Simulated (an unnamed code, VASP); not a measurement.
# Timings for CN2H4O: PBE, HSE06 and more

The system is a crystal of composition CN2H4O. A run at the HSE06 level (16 atoms, 2×2×4 k mesh) needed 13 min in VASP, with 1 MPI rank on an AMD EPYC 7R13 (Zen 3).

Starting cell: 16 atoms, space group P-42_1m, edges of 5.549, 5.549 and 4.674 Å, angles of 90°, 8.99 Å³ per atom. Relaxations of cell and atoms, computed with the unnamed code. Settings: a 4×4×6 k mesh; no spin polarisation. Hardware for each run: 4 threads of an Intel Xeon Platinum 8259CL (Cascade Lake).

| Method | Basis | Relaxed volume (Å³/atom) | Gap (eV) |
| --- | --- | --- | --- |
| PBE | PAW, 420 eV | 9.86 | 4.99 |
| PBEsol | PAW, 420 eV | 8.90 | 5.02 |
| r²SCAN | PAW, 500 eV | 9.08 | 5.58 |

No ratio to PBE is drawn for r²SCAN, since the runs differ in settings.

Another cell: 16 atoms, space group P-42_1m, edges of 5.577, 5.577 and 4.671 Å, angles of 90°, 9.08 Å³ per atom. Single points with forces and stress, run with VASP 6.6.1. Settings: plane waves to 520 eV with PAW (C, H, N, O); no spin polarisation.

| Method | k mesh | Gap (eV) | Pressure (GPa) | Largest force (eV/Å) | Wall time | Hardware | Notes |
| --- | --- | --- | --- | --- | --- | --- | --- |
| r²SCAN | 4×4×6 | 5.58 | 0.4 | 0.464 | 4.3 min | 1 MPI rank, Intel Xeon 6975P-C (Granite Rapids) |  |
| HSE06 | 2×2×4 | 6.59 | −0.1 | 0.267 | 13 min | 1 MPI rank, AMD EPYC 7R13 (Zen 3) | PRECFOCK = Fast |

No ratio is drawn from the two times, since the runs differ in hardware and settings. The times of r²SCAN and HSE06 include a first step with PBE, which took 79 s and 63 s.

Each step of the HSE06 run was launched with `mpirun -np 1 vasp_std > vasp.out`.

Times are wall-clock times, each measured once on a host shared with other jobs, which makes it rough. Gaps are read on the k mesh, which can miss the band edges. Results belong to these settings; their convergence is not shown here.
